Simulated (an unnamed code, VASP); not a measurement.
# O12: results and run times by method

The system is a disordered cell of composition O12. A relaxation of the atoms at the r²SCAN-D3(BJ) level (12 atoms, 1×1×1 k mesh) finished in 9.7 min in the unnamed code, on 1 thread of an Arm Neoverse V1.

Starting cell: 12 atoms, edges of 7.157 Å, angles of 90°, 30.55 Å³ per atom. Relaxation of the atoms, computed with the unnamed code. Further output: fields on a grid. Settings: plane waves to 500 eV with PAW; a 1×1×1 k mesh; spin-polarised. r²SCAN-D3(BJ) took 9.7 min on 1 thread of an Arm Neoverse V1. Result: gap 3.01 eV, net moment 12.00 μB.

Another structure of this composition: 12 atoms, edges of 6.088 Å, angles of 90°, 18.80 Å³ per atom. Single point with forces, stress and populations, run with VASP 6.6.1. Settings: plane waves to 910 eV with PAW (O_h); a 1×1×1 k mesh; spin-polarised; PBE. Result: pressure 0.7 GPa, largest force 0.107 eV/Å, net moment 12.00 μB.

The r²SCAN-D3(BJ) run was launched with `dft run input.yaml --threads 1 --pin off --max-ram 3072MiB --backend cpu --events-out ev --progress --plain --runs-dir out`.

Times are wall-clock times, each measured once on a shared host, where other jobs can slow it. The times of the unnamed code are those of a development build of December 2026. Gaps lie between the cell's highest filled and lowest empty level on the k mesh. The 1×1×1 mesh is coarse, and a denser one would cost more. Some runs may not have reached the lowest state. Results belong to these settings; their convergence is not shown here.
